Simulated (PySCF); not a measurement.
# C4H7FS: results and run times by method

C4H7FS (SMILES C=C(C)SCF) has 13 atoms, and is taken here as neutral and with spin multiplicity 1. An NMR calculation at the PBE0/pcSseg-1 level (144 basis functions) needed 31 s in PySCF, on 1 thread of an Arm Neoverse N1. Every run below took under a minute.

Neighbour distances: C–S 1.78 to 1.81 Å, C–F 1.36 Å, C–C 1.32 to 1.49 Å, C–H 1.07 to 1.09 Å. NMR calculation with field gradients and fields on a grid, run with PySCF 2.14.0 (with in-house routines). Settings: pcSseg-1 (144 functions); density fitting. PBE0 took 31 s on 1 thread of an Arm Neoverse N1. Result: mean C shielding 90.2 ppm, mean H shielding 27.62 ppm, HOMO–LUMO gap 6.80 eV.

Another geometry was used too. Neighbour distances: C–S 1.81 to 1.86 Å, C–F 1.41 Å, C–C 1.33 to 1.50 Å, C–H 1.06 to 1.19 Å. TDDFT calculation with polarisability and fields on a grid, computed with PySCF 2.14.0 (with in-house routines). Settings: def2-SVPD (186 functions); density fitting. ωB97X-D (5 singlets and 2 triplets) took 50 s on 1 thread of an Arm Neoverse N1. Result: lowest singlet excitation 5.37 eV, HOMO–LUMO gap 10.26 eV.

Each time is the wall time of a single run on a shared host, where other jobs can slow it. Results belong to these settings; their convergence is not shown here.
